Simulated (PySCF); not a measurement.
# Timings for C4H4B2Cl2: KT2 and PBE0

C4H4B2Cl2 (SMILES BC(=C=C=C)B(Cl)Cl) has 12 atoms, and is taken here as neutral and with spin multiplicity 1. A TDDFT calculation at the PBE0/def2-SVPD level (206 basis functions) needed 25 s in PySCF, on 1 thread of an Arm Neoverse V1. Every run below took under a minute.

Neighbour distances include: B–Cl 1.72 to 1.73 Å, C–C 1.25 to 1.34 Å, B–C 1.55 to 1.56 Å, C–H 1.08 Å. TDDFT calculations with polarisability, computed with PySCF 2.14.0 (with in-house routines). Settings: def2-SVPD (206 functions); density fitting. Each one ran with 1 thread of an Arm Neoverse V1.

| Method | Lowest singlet excitation (eV) | HOMO–LUMO gap (eV) | Wall time | Notes |
| --- | --- | --- | --- | --- |
| KT2 | 2.51 | 2.42 | 36 s | 6 singlets and 2 triplets; Tamm–Dancoff |
| PBE0 | 2.68 | 4.34 | 25 s | 6 singlets and 2 triplets |

No cost ratio is given, since the runs differ in settings.

Each time is the wall time of a single run on a shared host, where other jobs can slow it. Results belong to these settings; their convergence is not shown here.
